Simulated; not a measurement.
# What r²SCAN and HSE06 cost for Ba8Hf7CrO24

The system is a supercell of composition Ba8Hf7CrO24. A run at the HSE06 level (40 atoms, 1×1×1 shifted k mesh) took 26 s, on one NVIDIA GB200 GPU and 8 threads of an Arm Neoverse V2. Every run below took under a minute.

Cell: 40 atoms, edges of 8.315 Å, angles of 90°, 14.37 Å³ per atom. Single points with forces, populations and analysis of states, run with an electronic-structure code. Settings: a 1×1×1 shifted k mesh; no spin polarisation; symmetry off. Each run used one NVIDIA GB200 GPU and 8 threads of an Arm Neoverse V2.
- r²SCAN (plane waves to 500 eV with PAW): 4.1 s; no gap, largest force 0.053 eV/Å
- HSE06 (plane waves to 420 eV with PAW): 26 s; gap 2.55 eV, largest force 0.240 eV/Å

No ratio is drawn from the two times, since the runs differ in settings.

The HSE06 run was launched with `dft run in.yaml --threads 8 --pin off --max-ram 118750MiB --runs-dir r --events-out ev --progress --plain --backend cuda --devices 0, --max-vram 170GiB`.

Times are wall-clock times, each measured once on a shared host, where other jobs can slow it. Other jobs may have used the GPU too. The times of the program are those of a development build of December 2026. Gaps lie between the cell's highest filled and lowest empty level on the k mesh. The 1×1×1 mesh is coarse, and a denser one would cost more. The results hold for the settings shown, and need not be converged.
